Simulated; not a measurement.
The cost of calculations on C2H4BrGaO

C2H4BrGaO has 9 atoms, and is taken here as neutral and with spin multiplicity 1. A run at the CCSD(T)/def2-TZVPP level (245 basis functions) took 2.9 min, on 4 threads of an Intel Xeon Platinum 8488C (Sapphire Rapids). Every run below took under five minutes.

Neighbour distances include: C–Br 1.90 Å, C–O 1.33 Å, C–C 1.34 Å, Ga–H 1.69 Å. No bond of normal length joins C2H3BrO and GaH, which come within 2.38 Å. Single points, run with an electronic-structure code. Each run used 4 threads of an Intel Xeon Platinum 8488C (Sapphire Rapids).

Method     Basis                       Energy (hartree)  Correlation energy (hartree)  HOMO–LUMO gap (eV)  Dipole (D)  Wall time  Notes
BLYP-D4    def2-TZVPP (245 functions)  −4652.93736       –                             2.56                –           1.9 s
revPBE-D4  def2-TZVPP (245 functions)  −4652.48502       –                             2.61                –           1.8 s
B97M-V     def2-TZVPP (245 functions)  −4652.00851       –                             2.79                –           6.0 s
r²SCAN-D4  def2-TZVPP (245 functions)  −4652.75104       –                             2.91                0.92        3.5 s      also forces
BHLYP-D4   def2-TZVPP (245 functions)  −4652.74520       –                             5.82                –           3.2 s
HSE06-D4   def2-TZVPP (245 functions)  −4652.13629       –                             3.46                –           3.6 s
PBE0-D4    def2-TZVPP (245 functions)  −4652.14047       –                             4.21                –           3.2 s
B2PLYP     def2-TZVPP (245 functions)  −4651.98982       –                             –                   –           6.0 s      21 frozen orbitals
MP2        def2-QZVPP (469 functions)  −4650.35401       −1.67192                      –                   –           28 s       21 frozen orbitals
RPA@PBE    def2-TZVPP (245 functions)  −4650.15679       −1.64949                      –                   –           6.0 s      21 frozen orbitals
CCSD(T)    def2-TZVPP (245 functions)  −4649.71666       −1.13065                      –                   –           2.9 min    21 frozen orbitals

At the same numerical settings on the same kind of machine, B2PLYP/def2-TZVPP took about 3.2 times as long as BLYP-D4/def2-TZVPP, RPA@PBE/def2-TZVPP about 3.2 times and CCSD(T)/def2-TZVPP about 93 times. No ratio to BLYP-D4/def2-TZVPP is drawn for r²SCAN-D4/def2-TZVPP or MP2/def2-QZVPP, since the runs differ in settings.

The CCSD(T)/def2-TZVPP run was launched with:
    dft run in.yaml --threads 4 --pin off --events-out ev --progress --plain --max-ram 10444MiB

Times are wall-clock times, each measured once on a shared host, where other jobs can slow it. The times of the program are those of a development build of December 2026. Unless noted, its times include a search for a lower state from other starts. Results belong to these settings; their convergence is not shown here.
